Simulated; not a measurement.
# How long does r²SCAN take for C2HBeO?

C2HBeO (SMILES O=[C]1[Be][CH]1) has 5 atoms, and is taken here as neutral and with spin multiplicity 2. A run at the r²SCAN-D4/def2-SVP level (56 basis functions) needed 6.0 s, on 1 thread of an AMD EPYC (Zen 3). Every run below took under ten seconds.

Neighbour distances: C–O 1.19 Å, C–C 1.27 Å, Be–C 1.75 to 1.86 Å, C–H 1.06 Å. Single points, run with an electronic-structure code. Settings: unrestricted. Hardware for each run: 1 thread of an AMD EPYC (Zen 3).

| Method | Basis | Energy (hartree) | Wall time | Notes |
| --- | --- | --- | --- | --- |
| r²SCAN-D4 | def2-SVP (56 functions) | −166.45783 | 6.0 s | no search from other starts |
| HF | STO-3G (21 functions) | −163.52181 | 1.1 s |  |

No ratio is drawn from the two times, since the runs differ in settings. A busy host probably lengthened the run of r²SCAN-D4/def2-SVP.

The r²SCAN-D4/def2-SVP run was launched with `dft run input.yaml --threads 1 --pin off --max-ram 2610MiB --events-out events.jsonl --progress --plain --runs-dir runs`.

Each time is the wall time of a single run on a host shared with other jobs, which makes it rough. The program was a development build of December 2026, and later builds may differ in speed. Unless noted, its times include a search for a lower state from other starts. Results belong to these settings; their convergence is not shown here.
